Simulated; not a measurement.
# C6H12O: results and run times by method

C6H12O has 19 atoms, and is taken here with a charge of +1 and with spin multiplicity 2. A run at the CCSD(T)/def2-TZVPP level (385 basis functions) finished in 7.3 min, on one NVIDIA H100 GPU and 2 threads of an AMD EPYC 7R13 (Zen 3). Every run below took under ten minutes.

Neighbour distances: C–O 1.21 Å, C–C 1.50 to 1.53 Å, C–H 1.09 to 1.10 Å. Single points, computed with an electronic-structure code. Settings: unrestricted. Hardware for each run: one NVIDIA H100 GPU and 2 threads of an AMD EPYC 7R13 (Zen 3).

| Method | Basis | Energy (hartree) | Correlation energy (hartree) | Wall time | Notes |
| --- | --- | --- | --- | --- | --- |
| PBE-D4 | def2-TZVPP (385 functions) | −310.48777 | – | 11 s |  |
| r²SCAN-D4 | def2-TZVPP (385 functions) | −310.70389 | – | 10 s |  |
| B3LYP-D4 | def2-TZVPP (385 functions) | −310.90973 | – | 9.0 s |  |
| PBE0-D4 | def2-TZVPP (385 functions) | −310.51733 | – | 6.5 s |  |
| ωB97M-V | def2-TZVPP (385 functions) | −310.72045 | – | 11 s |  |
| B2PLYP | def2-TZVPP (385 functions) | −310.59736 | – | 9.5 s | 7 frozen orbitals |
| MP2 | def2-QZVPP (759 functions) | −310.18137 | −1.27729 | 19 s | 7 frozen orbitals |
| CCSD(T) | def2-TZVPP (385 functions) | −310.22081 | −1.33121 | 7.3 min | 7 frozen orbitals |

No ratio to PBE-D4/def2-TZVPP is drawn for the higher levels, because of different settings or searches for a lower state.

The CCSD(T)/def2-TZVPP run was launched with `dft run in.yaml --threads 2 --pin off --events-out ev --progress --plain --max-ram 32768MiB --backend cuda --devices 0, --max-vram 18GiB`.

Each time is the wall time of a single run on a shared host, where other jobs can slow it. Other jobs may have used the GPU too. The times of the program are those of a development build of December 2026. Unless noted, its times include a search for a lower state from other starts. The results hold for the settings shown, and need not be converged.
